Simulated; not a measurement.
# Ga97N96 at 2 levels of theory: results, times and hardware

The system is a supercell of composition Ga97N96 with a charge of +1 per cell. A run at the HSE06 level (193 atoms, 1×1×1 shifted k mesh) finished in 3.8 min, on one NVIDIA GB200 GPU and 8 threads of an Arm Neoverse V2. Every run below took under five minutes.

Cell: 193 atoms, edges of 12.731, 16.538 and 10.371 Å, angles of 90°, 11.31 Å³ per atom. Single point with forces, populations and analysis of states, computed with an electronic-structure code. Settings: plane waves to 420 eV with PAW; a 1×1×1 shifted k mesh; no spin polarisation; symmetry off. HSE06 took 3.8 min on one NVIDIA GB200 GPU and 8 threads of an Arm Neoverse V2. Result: gap 2.44 eV, largest force 0.360 eV/Å.

Starting cell: 193 atoms, edges of 12.731, 16.538 and 10.371 Å, angles of 90°, 11.31 Å³ per atom. Its atoms' positions may differ from those above. Relaxation of the atoms, run with an electronic-structure code. Further output: populations. Settings: plane waves to 420 eV with PAW; a 1×1×1 shifted k mesh; no spin polarisation; symmetry off. PBEsol took 36 s on one NVIDIA GB200 GPU and 8 threads of an Arm Neoverse V2. Result: gap 1.46 eV.

The HSE06 run was launched with `dft run in.yaml --threads 8 --pin off --max-ram 118750MiB --runs-dir r --events-out ev --progress --plain --backend cuda --devices 0, --max-vram 170GiB`.

Each time is the wall time of a single run on a shared host, where other jobs can slow it. Other jobs may have used the GPU too. The times of the program are those of a development build of December 2026. Gaps lie between the cell's highest filled and lowest empty level on the k mesh. The results hold for the settings shown, and need not be converged.
